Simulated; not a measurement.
# How long does CCSD(T) take for GaSiH3F2?

GaSiH3F2 has 7 atoms, and is taken here with a charge of −1 and with spin multiplicity 2. A run at the CCSD(T)/def2-SVP level (93 basis functions) needed 44 s, on 1 thread of an Arm Neoverse V1. Every run below took under a minute.

Neighbour distances: Ga–Si 2.53 Å, Ga–F 1.82 Å, Si–H 1.51 to 1.52 Å. Single points, computed with an electronic-structure code. Settings: def2-SVP (93 functions); unrestricted. Each one ran with 1 thread of an Arm Neoverse V1.

| Method | Energy (hartree) | Correlation energy (hartree) | Wall time | Notes |
| --- | --- | --- | --- | --- |
| PBE | −2414.81921 | – | 4.2 s |  |
| r²SCAN | −2415.34272 | – | 11 s |  |
| HF | −2412.41238 | – | 3.0 s |  |
| B3LYP | −2415.52856 | – | 6.0 s |  |
| ωB97M-V | −2415.26822 | – | 28 s |  |
| MP2 | −2413.09539 | −0.68301 | 3.3 s | 16 frozen orbitals |
| CCSD(T) | −2413.13056 | −0.71818 | 44 s | 16 frozen orbitals |

No ratio to PBE is drawn for the higher levels, because of different settings or searches for a lower state. MP2 gives 95 % of the correlation energy of CCSD(T).

The CCSD(T) run was launched with `dft run job.yaml --threads 1 --pin off --max-ram 3480MiB --events-out events.jsonl --progress --plain --runs-dir runs`.

Each time is the wall time of a single run on a shared host, where other jobs can slow it. The program was a development build of December 2026, and later builds may differ in speed. Unless noted, its times include a search for a lower state from other starts. The results hold for the settings shown, and need not be converged.
